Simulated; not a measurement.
# How long does CCSD(T) take for AlBNHS?

AlBNHS (SMILES B=[N][Al+][S-]) has 5 atoms, and is taken here as neutral and with spin multiplicity 1. A run at the CCSD(T)/def2-TZVPP level (160 basis functions) needed 42 s, on 1 thread of an AMD EPYC (Zen 3). Every run below took under a minute.

Neighbour distances: Al–S 2.01 Å, Al–N 1.75 Å, B–N 1.26 Å, B–H 1.18 Å. Single points, computed with an electronic-structure code. Each one ran with 1 thread of an AMD EPYC (Zen 3).
- PBE0 (def2-TZVPD, 172 functions; also forces): 19 s; energy −720.59237 hartree, HOMO–LUMO gap 5.19 eV, dipole 5.89 D
- CCSD(T) (def2-TZVPP, 160 functions; 12 frozen orbitals): 42 s; energy −719.86496 hartree, correlation energy −0.56552 hartree

No ratio is drawn from the two times, since the runs differ in settings.

Another geometry was used too. Neighbour distances: Al–S 2.06 Å, Al–N 1.78 Å, B–N 1.27 Å, B–H 1.14 Å. Single point, run with an electronic-structure code. Settings: def2-SVP (69 functions); no search from other starts. r²SCAN-D4 took 3.3 s on 1 thread of an AMD EPYC (Zen 3). Result: energy −720.53310 hartree.

The CCSD(T)/def2-TZVPP run was launched with `dft run input.yaml --threads 1 --pin off --max-ram 2610MiB --events-out events.jsonl --progress --plain --runs-dir runs`.

Each time is the wall time of a single run on a host shared with other jobs, which makes it rough. The program was a development build of December 2026, and later builds may differ in speed. Unless noted, its times include a search for a lower state from other starts. The results hold for the settings shown, and need not be converged.
